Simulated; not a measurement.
# The cost of calculations on C53N

The system is a supercell of composition C53N. A run at the HSE06 level (54 atoms, 1×1×1 shifted k mesh) needed 11 s, on one NVIDIA H100 GPU and 4 threads of an AMD EPYC 7R13 (Zen 3). Every run below took under a minute.

Cell: 54 atoms, edges of 7.539 Å, angles of 60°, 5.61 Å³ per atom. Single points with forces, populations and analysis of states, computed with an electronic-structure code. Settings: a 1×1×1 shifted k mesh; spin-polarised; symmetry off. Each one ran with one NVIDIA H100 GPU and 4 threads of an AMD EPYC 7R13 (Zen 3).

| Method | Basis | Gap (eV) | Largest force (eV/Å) | Net moment (μB) | Wall time |
| --- | --- | --- | --- | --- | --- |
| r²SCAN | PAW, 500 eV | 1.71 | 0.394 | 1.00 | 4.2 s |
| HSE06 | PAW, 420 eV | 2.50 | 0.473 | 1.00 | 11 s |

No cost ratio is given, since the runs differ in settings.

The HSE06 run was launched with `dft run in.yaml --threads 4 --pin off --max-ram 42750MiB --runs-dir r --events-out ev --progress --plain --backend cuda --devices 0, --max-vram 37GiB`.

Times are wall-clock times, each measured once on a shared host, where other jobs can slow it. Other jobs may have used the GPU too. The times of the program are those of a development build of December 2026. With spin, its times can include a search for a lower state. Gaps lie between the cell's highest filled and lowest empty level on the k mesh. The 1×1×1 mesh is coarse, and a denser one would cost more. Results belong to these settings; their convergence is not shown here.
